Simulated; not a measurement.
# What r²SCAN and CCSD(T) cost for C5H9FGe

C5H9FGe (SMILES [F][GeH]1[CH2]C=CC[CH2]1) has 16 atoms, and is taken here as neutral and with spin multiplicity 1. A run at the CCSD(T)/def2-SVP level (161 basis functions) took 69 s, on 4 threads of an Arm Neoverse V1. Every run below took under five minutes.

Neighbour distances include: Ge–F 1.76 Å, Ge–C 1.95 to 1.96 Å, C–C 1.35 to 1.55 Å, Ge–H 1.54 Å. Single points, run with an electronic-structure code. Hardware for each run: 4 threads of an Arm Neoverse V1.

| Method | Basis | Energy (hartree) | Correlation energy (hartree) | HOMO–LUMO gap (eV) | Dipole (D) | Wall time | Notes |
| --- | --- | --- | --- | --- | --- | --- | --- |
| PBE0 | def2-SVPD (233 functions) | −2371.76680 | – | 7.01 | 2.68 | 9.6 s | also forces |
| MP2 | def2-TZVPP (360 functions) | −2370.86652 | −1.33946 | – | – | 18 s | 15 frozen orbitals |
| CCSD(T) | def2-SVP (161 functions) | −2370.11234 | −1.18936 | – | – | 69 s | 15 frozen orbitals |

No ratio to PBE0/def2-SVPD is drawn for MP2/def2-TZVPP or CCSD(T)/def2-SVP, since the runs differ in settings.

Another geometry was used too. Neighbour distances include: Ge–F 1.77 Å, Ge–C 1.99 to 2.00 Å, C–C 1.33 to 1.54 Å, Ge–H 1.52 Å. Single point, computed with an electronic-structure code. Settings: def2-SVP (161 functions); no search from other starts. r²SCAN-D4 took 3.3 s on 4 threads of an Arm Neoverse V1. Result: energy −2372.16783 hartree.

The CCSD(T)/def2-SVP run was launched with `dft run input.yaml --threads 4 --pin off --max-ram 7830MiB --events-out events.jsonl --progress --plain --runs-dir runs`.

Each time is the wall time of a single run on a host shared with other jobs, which makes it rough. The times of the program are those of a development build of December 2026. Unless noted, its times include a search for a lower state from other starts. The results hold for the settings shown, and need not be converged.
